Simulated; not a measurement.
# Timings for BSnNH2Br: HF and r²SCAN

BSnNH2Br (SMILES N=[B][SnH][Br]) has 6 atoms, and is taken here as neutral and with spin multiplicity 2. A run at the r²SCAN-D4/def2-SVP level (96 basis functions) finished in 1.6 s, on 2 threads of an Intel Xeon 6975P-C (Granite Rapids).

Neighbour distances include: Sn–Br 2.52 Å, B–Sn 2.32 Å, B–N 1.24 Å, Sn–H 1.84 Å. Single points, computed with an electronic-structure code. Settings: unrestricted. Each one ran with 2 threads of an Intel Xeon 6975P-C (Granite Rapids).

| Method | Basis | Energy (hartree) | Wall time | Notes |
| --- | --- | --- | --- | --- |
| r²SCAN-D4 | def2-SVP (96 functions) | −2868.92398 | 1.6 s | no search from other starts; core potential |
| HF | STO-3G (57 functions) | −8587.27035 | 1.1 s |  |

No cost ratio is given, since the runs differ in settings.

The r²SCAN-D4/def2-SVP run was launched with `dft run input.yaml --threads 2 --pin off --max-ram 4350MiB --events-out events.jsonl --progress --plain --runs-dir runs`.

Each time is the wall time of a single run on a shared host, where other jobs can slow it. The times of the program are those of a development build of December 2026. Unless noted, its times include a search for a lower state from other starts. Results belong to these settings; their convergence is not shown here.
